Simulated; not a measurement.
# C3H3BBe: results and run times by method

C3H3BBe (SMILES [BeH][C]1=CC1=B) has 8 atoms, and is taken here as neutral and with spin multiplicity 1. A run at the r²SCAN-D4/def2-SVP level (80 basis functions) finished in 2.1 s, on 2 threads of an Intel Xeon at 2.5 GHz (Skylake/Cascade Lake). Every run below took under ten seconds.

Neighbour distances include: C–C 1.31 to 1.60 Å, B–C 1.36 Å, Be–C 1.65 Å, C–H 1.07 Å. Single points, run with an electronic-structure code. Each run used 2 threads of an Intel Xeon at 2.5 GHz (Skylake/Cascade Lake).
- r²SCAN-D4 (def2-SVP, 80 functions; no search from other starts): 2.1 s; energy −155.31966 hartree, HOMO–LUMO gap 2.01 eV
- HF (STO-3G, 28 functions): 0.40 s; energy −152.54178 hartree

No ratio is drawn from the two times, since the runs differ in settings.

The r²SCAN-D4/def2-SVP run was launched with `dft run input.yaml --threads 2 --pin off --max-ram 4350MiB --events-out events.jsonl --progress --plain --runs-dir runs`.

Each time is the wall time of a single run on a host shared with other jobs, which makes it rough. The program was a development build of December 2026, and later builds may differ in speed. Unless noted, its times include a search for a lower state from other starts. The results hold for the settings shown, and need not be converged.
